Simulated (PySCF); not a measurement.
# What ωB97X-D and PBE0 cost for C6H9N

C6H9N (SMILES [H]N=CC1CC12CC2) has 16 atoms, and is taken here as neutral and with spin multiplicity 1. A TDDFT calculation at the PBE0/def2-SVPD level (212 basis functions) needed 55 s in PySCF, on 1 thread of an Arm Neoverse N1. Every run below took under a minute.

Neighbour distances: C–N 1.26 Å, C–C 1.46 to 1.53 Å, N–H 1.02 Å, C–H 1.08 to 1.10 Å. TDDFT calculations with polarisability, computed with PySCF 2.14.0 (with in-house routines). Settings: density fitting. Each one ran with 1 thread of an Arm Neoverse N1.
- PBE0 (def2-SVPD, 212 functions; 6 singlets and 2 triplets): 55 s; lowest singlet excitation 5.27 eV, HOMO–LUMO gap 7.24 eV
- ωB97X-D (cc-pVDZ, 143 functions; 1 singlet): 26 s; lowest singlet excitation 5.42 eV, HOMO–LUMO gap 11.16 eV

No cost ratio is given, since the runs differ in settings.

Times are wall-clock times, each measured once on a shared host, where other jobs can slow it. Results belong to these settings; their convergence is not shown here.
